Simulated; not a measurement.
# What HF and r²SCAN cost for Ge2NH7

Ge2NH7 (SMILES [GeH2-][NH2+][GeH3]) has 10 atoms, and is taken here as neutral and with spin multiplicity 1. A run at the r²SCAN-D4/def2-SVP level (113 basis functions) finished in 4.2 s, on 1 thread of an Arm Neoverse V1. Every run below took under ten seconds.

Neighbour distances: Ge–N 1.86 to 2.29 Å, Ge–H 1.48 to 1.62 Å, N–H 1.01 Å. Single points, run with an electronic-structure code. Each run used 1 thread of an Arm Neoverse V1.

| Method | Basis | Energy (hartree) | Wall time | Notes |
| --- | --- | --- | --- | --- |
| r²SCAN-D4 | def2-SVP (113 functions) | −4212.32678 | 4.2 s | no search from other starts |
| HF | STO-3G (48 functions) | −4161.28304 | 0.50 s |  |

No cost ratio is given, since the runs differ in settings.

The r²SCAN-D4/def2-SVP run was launched with `dft run input.yaml --threads 1 --pin off --max-ram 2610MiB --events-out events.jsonl --progress --plain --runs-dir runs`.

Each time is the wall time of a single run on a host shared with other jobs, which makes it rough. The times of the program are those of a development build of December 2026. Unless noted, its times include a search for a lower state from other starts. The results hold for the settings shown, and need not be converged.
